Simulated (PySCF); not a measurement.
Timings for C5H10GeO: ωB97X-D and PBE0

C5H10GeO (SMILES C#[C][GeH2][O]C(C)C) has 17 atoms, and is taken here as neutral and with spin multiplicity 1. An NMR calculation at the PBE0/pcSseg-1 level (193 basis functions) took 58 s in PySCF, on 1 thread of an Arm Neoverse N1. Every run below took under five minutes.

Neighbour distances include: Ge–O 1.78 Å, Ge–C 1.91 Å, C–O 1.42 Å, C–C 1.22 to 1.52 Å. NMR calculations, run with PySCF 2.14.0 (with in-house routines). Settings: pcSseg-1 (193 functions); density fitting. Hardware for each run: 1 thread of an Arm Neoverse N1.

Method   Mean C shielding (ppm)  Mean H shielding (ppm)  HOMO–LUMO gap (eV)  Wall time  Notes
PBE0     122.5                   28.89                   7.42                58 s       also field gradients
ωB97X-D  122.6                   29.03                   11.10               72 s

No ratio is drawn from the two times, since the runs differ in settings.

Times are wall-clock times, each measured once on a host shared with other jobs, which makes it rough. The results hold for the settings shown, and need not be converged.
